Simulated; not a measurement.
# Al16N15Se at 4 levels of theory: results, times and hardware

The system is a supercell of composition Al16N15Se with a charge of +1 per cell. A run at the HSE06 level (32 atoms, 1×1×1 shifted k mesh) needed 25 s, on one NVIDIA H100 GPU and 2 threads of an AMD EPYC 7R13 (Zen 3), building on an earlier run. Every run below took under a minute.

Cell: 32 atoms, edges of 6.260, 6.260 and 10.035 Å, angles of 90°, 90° and 120°, 10.64 Å³ per atom. Single points with forces, computed with an electronic-structure code. Settings: a 1×1×1 shifted k mesh; no spin polarisation. Each one ran with one NVIDIA H100 GPU and 2 threads of an AMD EPYC 7R13 (Zen 3).
- LDA (plane waves to 420 eV with PAW (an earlier set)): 3.8 s; gap 4.36 eV, largest force 0.108 eV/Å
- PBE (plane waves to 550 eV with PAW (an earlier set)): 6.2 s; gap 4.43 eV, largest force 0.027 eV/Å
- r²SCAN (plane waves to 500 eV with PAW (an earlier set)): 4.9 s; gap 5.02 eV, largest force 0.153 eV/Å
- HSE06 (plane waves to 420 eV with PAW (an earlier set); started from an earlier run; also populations and analysis of states): 25 s; gap 5.76 eV, largest force 0.143 eV/Å

No ratio to PBE is drawn for r²SCAN or HSE06, since the runs differ in settings. The gap is 1.40 eV wider with HSE06 than with LDA.

Each time is the wall time of a single run on a shared host, where other jobs can slow it. Other jobs may have used the GPU too. The times of the program are those of a development build of December 2026. Gaps lie between the cell's highest filled and lowest empty level on the k mesh. The 1×1×1 mesh is coarse, and a denser one would cost more. The results hold for the settings shown, and need not be converged.
